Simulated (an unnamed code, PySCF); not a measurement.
# C3H5BO2 at 4 levels of theory: results, times and hardware

C3H5BO2 (SMILES C#CCB(O)O) has 11 atoms, and is taken here as neutral and with spin multiplicity 1. A run at the CCSD(T)/def2-SVP level (109 basis functions) finished in 12 s in the unnamed code, on 2 threads of an Intel Xeon at 2.7 GHz.

Neighbour distances include: B–O 1.36 Å, C–C 1.22 to 1.45 Å, B–C 1.60 Å, O–H 0.97 Å. Single points, computed with the unnamed code. Each run used 2 threads of an Intel Xeon at 2.7 GHz.

| Method | Basis | Energy (hartree) | Correlation energy (hartree) | Wall time | Notes |
| --- | --- | --- | --- | --- | --- |
| MP2 | def2-TZVPP (256 functions) | −292.15435 | −1.04531 | 7.5 s | 6 frozen orbitals |
| CCSD(T) | def2-SVP (109 functions) | −291.67353 | −0.90581 | 12 s | 6 frozen orbitals |

No ratio is drawn from the two times, since the runs differ in settings.

Another geometry was used too. Neighbour distances include: B–O 1.32 to 1.36 Å, C–C 1.20 to 1.43 Å, B–C 1.68 Å, O–H 0.94 to 0.99 Å. The geometry need not be a minimum. NMR calculation, run with PySCF 2.14.0 (with in-house routines). Settings: pcSseg-1 (127 functions); density fitting; PBE0. Result: mean C shielding 127.8 ppm, mean H shielding 28.62 ppm, HOMO–LUMO gap 8.41 eV.

Another geometry was used too. Neighbour distances include: B–O 1.35 to 1.36 Å, C–C 1.20 to 1.45 Å, B–C 1.61 Å, O–H 0.96 Å. Single point, computed with the unnamed code. Settings: def2-SVP (109 functions); no search from other starts. r²SCAN-D4 took 1.5 s on 2 threads of an Intel Xeon at 2.7 GHz. Result: energy −292.29406 hartree.

The CCSD(T)/def2-SVP run was launched with `dft run input.yaml --threads 2 --pin off --max-ram 4350MiB --events-out events.jsonl --progress --plain --runs-dir runs`.

Each time is the wall time of a single run on a shared host, where other jobs can slow it. The unnamed code was a development build of December 2026, and later builds may differ in speed. Unless noted, its times include a search for a lower state from other starts. The results hold for the settings shown, and need not be converged.
